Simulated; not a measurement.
# CuGaP2H5 at 2 levels of theory: results, times and hardware

CuGaP2H5 has 9 atoms, and is taken here with a charge of +1 and with spin multiplicity 1. A run at the r²SCAN-D4/def2-SVP level (124 basis functions) took 4.2 s, on 2 threads of an Arm Neoverse V1. Every run below took under ten seconds.

Neighbour distances include: Ga–P 2.66 Å, Cu–P 2.31 Å, P–P 2.15 Å, Cu–H 1.73 to 1.76 Å. Single points, run with an electronic-structure code. Hardware for each run: 2 threads of an Arm Neoverse V1.
- r²SCAN-D4 (def2-SVP, 124 functions; no search from other starts): 4.2 s; energy −4250.07285 hartree
- HF (STO-3G, 59 functions): 6.9 s; energy −4197.55212 hartree

No ratio is drawn from the two times, since the runs differ in settings.

The r²SCAN-D4/def2-SVP run was launched with `dft run input.yaml --threads 2 --pin off --max-ram 4350MiB --events-out events.jsonl --progress --plain --runs-dir runs`.

Times are wall-clock times, each measured once on a host shared with other jobs, which makes it rough. The times of the program are those of a development build of December 2026. Unless noted, its times include a search for a lower state from other starts. Results belong to these settings; their convergence is not shown here.
